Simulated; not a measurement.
# How long does CCSD(T) take for CH2BGe?

CH2BGe has 5 atoms, and is taken here as neutral and with spin multiplicity 2. A run at the CCSD(T)/def2-TZVPP level (138 basis functions) took 54 s, on 2 threads of an Intel Xeon Platinum 8581C (Emerald Rapids). Every run below took under a minute.

Neighbour distances: B–Ge 1.91 Å, B–C 1.43 Å, Ge–H 1.53 Å. Single points, run with an electronic-structure code. Settings: def2-TZVPP (138 functions); unrestricted. Each run used 2 threads of an Intel Xeon Platinum 8581C (Emerald Rapids).

| Method | Energy (hartree) | Correlation energy (hartree) | Wall time | Notes |
| --- | --- | --- | --- | --- |
| PBE-D4 | −2140.54016 | – | 4.5 s |  |
| r²SCAN-D4 | −2140.89516 | – | 18 s |  |
| B3LYP-D4 | −2141.00385 | – | 4.8 s |  |
| PBE0-D4 | −2140.59510 | – | 8.0 s |  |
| ωB97M-V | −2140.79401 | – | 16 s |  |
| CCSD(T) | −2139.38335 | −0.48260 | 54 s | 11 frozen orbitals |

No ratio to PBE-D4 is drawn for the higher levels, because of different settings or searches for a lower state. ⟨S²⟩ of the unrestricted determinant reaches 1.55, against 0.75 for a pure spin state.

The CCSD(T) run was launched with `dft run in.yaml --threads 2 --pin off --events-out ev --progress --plain --max-ram 4352MiB`.

Times are wall-clock times, each measured once on a shared host, where other jobs can slow it. The times of the program are those of a development build of December 2026. Unless noted, its times include a search for a lower state from other starts. The results hold for the settings shown, and need not be converged.
